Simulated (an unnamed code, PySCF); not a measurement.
C3H5Cl at 6 levels of theory: results, times and hardware

C3H5Cl (SMILES ClC1CC1) has 9 atoms, and is taken here as neutral and with spin multiplicity 1. An NMR calculation at the B3LYP/pcSseg-2 level (221 basis functions) finished in 23 s in PySCF, on 1 thread of an Intel Xeon Platinum 8259CL (Cascade Lake).

Neighbour distances: C–Cl 1.76 Å, C–C 1.49 to 1.50 Å, C–H 1.09 Å. NMR calculations, computed with PySCF 2.14.0 (with in-house routines). Settings: pcSseg-2 (221 functions); density fitting. Each one ran with 1 thread of an Intel Xeon Platinum 8259CL (Cascade Lake).

Method    Mean C shielding (ppm)  Mean H shielding (ppm)  HOMO–LUMO gap (eV)  Wall time
KT3       162.3                   30.17                   6.15                37 s
PBE       159.2                   30.01                   6.12                44 s
B3LYP     159.7                   30.22                   7.91                23 s
PBE0      165.3                   30.09                   8.44                25 s
mPW1PW91  164.5                   30.13                   8.43                24 s

With matching settings and hardware, PBE0 took about 0.57 times as long as PBE. A ratio under one can come from fewer iterations or a quieter host.

Another geometry was used too. Neighbour distances: C–Cl 1.76 Å, C–C 1.49 to 1.50 Å, C–H 1.08 Å. Single point, run with the unnamed code. Settings: def2-SVP (85 functions); no search from other starts. r²SCAN-D4 result: energy −577.15829 hartree.

The r²SCAN-D4/def2-SVP run was launched with:
    dft run input.yaml --threads 2 --pin off --max-ram 4350MiB --events-out events.jsonl --progress --plain --runs-dir runs

Each time is the wall time of a single run on a host shared with other jobs, which makes it rough. The unnamed code was a development build of December 2026. Results belong to these settings; their convergence is not shown here.
